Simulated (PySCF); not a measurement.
# C6H8B2 at 2 levels of theory: results, times and hardware

C6H8B2 (SMILES BC(B)C#CCC#C) has 16 atoms, and is taken here as neutral and with spin multiplicity 1. A run at the B3LYP/def2-SVP level (152 basis functions) finished in 15 s in PySCF, on 1 thread of an Arm Neoverse N1. Every run below took under a minute.

Neighbour distances: C–C 1.20 to 1.46 Å, B–C 1.57 to 1.58 Å, C–H 1.05 to 1.10 Å, B–H 1.17 Å. NMR calculation, run with PySCF 2.14.0 (with in-house routines). Settings: pcSseg-1 (176 functions); density fitting; continuum solvent, benzene. ωB97X-D took 44 s on 1 thread of an Arm Neoverse N1. Result: mean C shielding 119.2 ppm, mean H shielding 26.34 ppm, HOMO–LUMO gap 8.51 eV.

The geometry is the same as above. Single point, run with PySCF 2.14.0 (with in-house routines). Settings: def2-SVP (152 functions); density fitting; continuum solvent, benzene. B3LYP took 15 s on 1 thread of an Arm Neoverse N1. Result: energy −282.76612 hartree, HOMO–LUMO gap 4.25 eV, dipole 1.09 D.

Times are wall-clock times, each measured once on a host shared with other jobs, which makes it rough. Results belong to these settings; their convergence is not shown here.
